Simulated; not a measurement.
# The cost of calculations on Na6Pt

Na6Pt has 7 atoms, and is taken here as neutral and with spin multiplicity 1. A run at the PBE0-D4/def2-TZVPD level (253 basis functions) finished in 18 s, on 4 threads of an Intel Xeon Platinum 8259CL (Cascade Lake). Every run below took under a minute.

Neighbour distances: Na–Pt 2.74 to 2.80 Å, Na–Na 3.49 to 3.70 Å. Single points, run with an electronic-structure code. Settings: def2-TZVPD (253 functions); no search from other starts; core potential. Each one ran with 4 threads of an Intel Xeon Platinum 8259CL (Cascade Lake).
- PBE-D4 (started from an earlier run): 11 s; energy −1092.59165 hartree, HOMO–LUMO gap 0.13 eV
- r²SCAN-D4 (started from an earlier run): 16 s; energy −1093.08529 hartree, HOMO–LUMO gap 0.21 eV
- PBE0-D4: 18 s; energy −1092.60249 hartree, HOMO–LUMO gap 1.01 eV

No ratio to PBE-D4 is drawn for r²SCAN-D4 or PBE0-D4, because of different settings or a start from an earlier run.

The PBE0-D4 run was launched with `dft run in.yaml --threads 4 --pin off --events-out ev --progress --plain --max-ram 8704MiB`.

Each time is the wall time of a single run on a shared host, where other jobs can slow it. The program was a development build of December 2026, and later builds may differ in speed. The results hold for the settings shown, and need not be converged.
